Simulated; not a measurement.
# Timings for C3H2OZn: HF and r²SCAN

C3H2OZn has 7 atoms, and is taken here as neutral and with spin multiplicity 1. A run at the r²SCAN-D4/def2-SVP level (97 basis functions) finished in 4.8 s, on 1 thread of an Intel Xeon at 2.5 GHz (Skylake/Cascade Lake). Every run below took under ten seconds.

Neighbour distances: Zn–C 2.33 Å, C–O 1.22 Å, C–C 1.20 to 1.44 Å, C–H 1.05 to 1.11 Å. Single points, run with an electronic-structure code. Each one ran with 1 thread of an Intel Xeon at 2.5 GHz (Skylake/Cascade Lake).
- r²SCAN-D4 (def2-SVP, 97 functions; no search from other starts): 4.8 s; energy −1969.49248 hartree
- HF (STO-3G, 40 functions): 7.8 s; energy −1944.23517 hartree

No cost ratio is given, since the runs differ in settings.

The r²SCAN-D4/def2-SVP run was launched with `dft run input.yaml --threads 1 --pin off --max-ram 2610MiB --events-out events.jsonl --progress --plain --runs-dir runs`.

Each time is the wall time of a single run on a host shared with other jobs, which makes it rough. The times of the program are those of a development build of December 2026. Unless noted, its times include a search for a lower state from other starts. The results hold for the settings shown, and need not be converged.
